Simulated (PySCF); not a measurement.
# How long does PBE0 take for C7H7O2?

C7H7O2 (SMILES COc1ccccc1[O-]) has 16 atoms, and is taken here with a charge of −1 and with spin multiplicity 1. An NMR calculation at the PBE0/pcSseg-1 level (188 basis functions) finished in 42 s in PySCF, on 1 thread of an Arm Neoverse N1.

Neighbour distances: C–O 1.27 to 1.41 Å, C–C 1.38 to 1.44 Å, C–H 1.08 to 1.10 Å. NMR calculations, computed with PySCF 2.14.0 (with in-house routines). Settings: pcSseg-1 (188 functions); density fitting.

| Method | Mean C shielding (ppm) | Mean H shielding (ppm) | HOMO–LUMO gap (eV) | Wall time | Hardware | Notes |
| --- | --- | --- | --- | --- | --- | --- |
| OPBE | 72.5 | 26.36 | 3.31 | 31 s | 1 thread, AMD EPYC 9B45 (Zen 5) | also fields on a grid |
| PBE0 | 64.6 | 26.41 | 5.06 | 42 s | 1 thread, Arm Neoverse N1 | also field gradients |

No ratio is drawn from the two times, since the runs differ in hardware and settings.

Times are wall-clock times, each measured once on a host shared with other jobs, which makes it rough. The results hold for the settings shown, and need not be converged.
